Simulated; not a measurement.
# The cost of calculations on Na3Pb

Na3Pb has 4 atoms, and is taken here with a charge of −1 and with spin multiplicity 3, which need not be its ground state. A run at the PBE0-D4/def2-TZVPD level (161 basis functions) needed 2.6 s, on 4 threads of an AMD EPYC 9R45 (Zen 5). Every run below took under ten seconds.

Neighbour distances: Na–Pb 3.06 to 3.12 Å, Na–Na 3.49 to 3.50 Å. Single points, computed with an electronic-structure code. Settings: def2-TZVPD (161 functions); unrestricted; no search from other starts; core potential. Each run used 4 threads of an AMD EPYC 9R45 (Zen 5).

| Method | Energy (hartree) | Wall time | Notes |
| --- | --- | --- | --- |
| PBE-D4 | −679.50753 | 1.3 s | started from an earlier run |
| r²SCAN-D4 | −679.81306 | 3.3 s | started from an earlier run |
| PBE0-D4 | −679.51310 | 2.6 s |  |

No ratio to PBE-D4 is drawn for r²SCAN-D4 or PBE0-D4, because of different settings or a start from an earlier run. The highest filled level lies above zero in at least one run, where the extra charge is then held only by the finite basis.

The PBE0-D4 run was launched with `dft run in.yaml --threads 4 --pin off --events-out ev --progress --plain --max-ram 3916MiB`.

Each time is the wall time of a single run on a host shared with other jobs, which makes it rough. The times of the program are those of a development build of December 2026. Results belong to these settings; their convergence is not shown here.
